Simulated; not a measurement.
# How long does r²SCAN take for CaSnSb2?

The system is a periodic cell of composition CaSnSb2. A run at the r²SCAN level (4 atoms, 6×6×6 k mesh) took 35 s, on 4 threads of an Arm Neoverse V1. Every run below took under a minute.

Cell: 4 atoms, edges of 8.787, 8.759 and 8.773 Å, angles of 30.8°, 31.8° and 31.3°, 40.42 Å³ per atom. Single points with forces, stress and bands on a path, run with an electronic-structure code. Settings: a 6×6×6 k mesh; no spin polarisation. Each one ran with 4 threads of an Arm Neoverse V1.
- PBE (plane waves to 420 eV with PAW): 20 s; no gap, pressure 0.8 GPa, largest force 0.205 eV/Å
- r²SCAN (plane waves to 500 eV with PAW): 35 s; no gap, pressure 0.0 GPa, largest force 0.005 eV/Å

No ratio is drawn from the two times, since the runs differ in settings.

The r²SCAN run was launched with `dft run input.yaml --threads 4 --pin off --max-ram 3686MiB --backend cpu --events-out ev --progress --plain --runs-dir out`.

Each time is the wall time of a single run on a host shared with other jobs, which makes it rough. The program was a development build of December 2026, and later builds may differ in speed. Results belong to these settings; their convergence is not shown here.
